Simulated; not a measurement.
# How long does HSE06 take for Si15C15Cl?

The system is a supercell of composition Si15C15Cl with a charge of +2 per cell. A run at the HSE06 level (31 atoms, 1×1×1 shifted k mesh) needed 19 s, on 8 threads of an Intel Xeon Platinum 8488C (Sapphire Rapids), building on an earlier run. Every run below took under a minute.

Cell: 31 atoms, edges of 6.188, 6.188 and 10.129 Å, angles of 90°, 90° and 120°, 10.83 Å³ per atom. Single points with forces, computed with an electronic-structure code. Settings: a 1×1×1 shifted k mesh; spin-polarised; total moment held. Each run used 8 threads of an Intel Xeon Platinum 8488C (Sapphire Rapids).
- PBE (plane waves to 550 eV with PAW (an earlier set)): 3.3 s; gap 1.15 eV, largest force 0.012 eV/Å, net moment 1.00 μB
- r²SCAN (plane waves to 500 eV with PAW (an earlier set)): 5.2 s; gap 1.84 eV, largest force 0.228 eV/Å, net moment 1.00 μB
- HSE06 (plane waves to 420 eV with PAW (an earlier set); started from an earlier run; also populations, field gradients and analysis of states): 19 s; largest force 0.266 eV/Å

No ratio to PBE is drawn for r²SCAN or HSE06, since the runs differ in settings. At one k point in this cell, the results of HSE06 may be off.

The HSE06 run was launched with `dft run input.yaml --threads 8 --pin off --max-ram 18841MiB --backend cpu --events-out ev --progress --plain --runs-dir out`.

Times are wall-clock times, each measured once on a shared host, where other jobs can slow it. The times of the program are those of a development build of December 2026. With spin, its times can include a search for a lower state. Gaps lie between the cell's highest filled and lowest empty level on the k mesh. The 1×1×1 mesh is coarse, and a denser one would cost more. The results hold for the settings shown, and need not be converged.
